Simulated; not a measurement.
# Ir2Bi at 2 levels of theory: results, times and hardware

The system is a crystal of composition Ir2Bi. A run at the r²SCAN level (6 atoms, 12×12×4 k mesh) finished in 22 s, on 1 thread of an Intel Xeon 6975P-C (Granite Rapids). Every run below took under a minute.

Starting cell: 6 atoms, space group P6_3/mmc, edges of 4.497, 4.497 and 7.085 Å, angles of 90°, 90° and 120°, 20.68 Å³ per atom. Relaxation of cell and atoms, computed with an electronic-structure code. Settings: plane waves to 420 eV with PAW; a 4×4×3 k mesh; no spin polarisation. PBE took 11 s on 1 thread of an Intel Xeon 6975P-C (Granite Rapids). Result: relaxed volume 19.73 Å³/atom, no gap.

Another cell: 6 atoms, space group P6_3/mmc, edges of 4.251, 4.251 and 7.584 Å, angles of 90°, 90° and 120°, 19.78 Å³ per atom. Single point with forces and stress, run with an electronic-structure code. Settings: plane waves to 500 eV with PAW; a 12×12×4 k mesh; no spin polarisation. r²SCAN took 22 s on 1 thread of an Intel Xeon 6975P-C (Granite Rapids). Result: no gap, pressure −4.1 GPa, largest force 0.251 eV/Å.

The r²SCAN run was launched with `dft run input.yaml --threads 1 --pin off --max-ram 2560MiB --backend cpu --events-out ev --progress --plain --runs-dir out`.

Times are wall-clock times, each measured once on a host shared with other jobs, which makes it rough. The program was a development build of December 2026, and later builds may differ in speed. Results belong to these settings; their convergence is not shown here.
